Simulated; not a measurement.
# Timings for C3H6GeO3S: r²SCAN, CCSD(T) and more

C3H6GeO3S (SMILES O=C1OC[C](S)([GeH3])O1) has 14 atoms, and is taken here as neutral and with spin multiplicity 1. A run at the CCSD(T)/def2-SVP level (164 basis functions) took 3.7 min, on 2 threads of an Intel Xeon at 2.5 GHz (Skylake/Cascade Lake).

Neighbour distances include: Ge–C 2.00 Å, C–S 1.87 Å, C–O 1.19 to 1.43 Å, C–C 1.54 Å. Single points, run with an electronic-structure code. Each run used 2 threads of an Intel Xeon at 2.5 GHz (Skylake/Cascade Lake).
- MP2 (def2-TZVPP, 360 functions; 20 frozen orbitals): 59 s; energy −2816.33097 hartree, correlation energy −1.60781 hartree
- CCSD(T) (def2-SVP, 164 functions; 20 frozen orbitals): 3.7 min; energy −2815.30536 hartree, correlation energy −1.39022 hartree

No ratio is drawn from the two times, since the runs differ in settings.

Another geometry was used too. Neighbour distances include: Ge–C 1.99 Å, C–S 1.85 Å, C–O 1.18 to 1.41 Å, C–C 1.53 Å. Single point, computed with an electronic-structure code. Settings: def2-SVP (164 functions); no search from other starts. r²SCAN-D4 took 8.7 s on 2 threads of an Intel Xeon at 2.5 GHz (Skylake/Cascade Lake). Result: energy −2817.93645 hartree, HOMO–LUMO gap 5.39 eV.

The CCSD(T)/def2-SVP run was launched with `dft run input.yaml --threads 2 --pin off --max-ram 5220MiB --events-out events.jsonl --progress --plain --runs-dir runs`.

Times are wall-clock times, each measured once on a host shared with other jobs, which makes it rough. The program was a development build of December 2026, and later builds may differ in speed. Unless noted, its times include a search for a lower state from other starts. The results hold for the settings shown, and need not be converged.
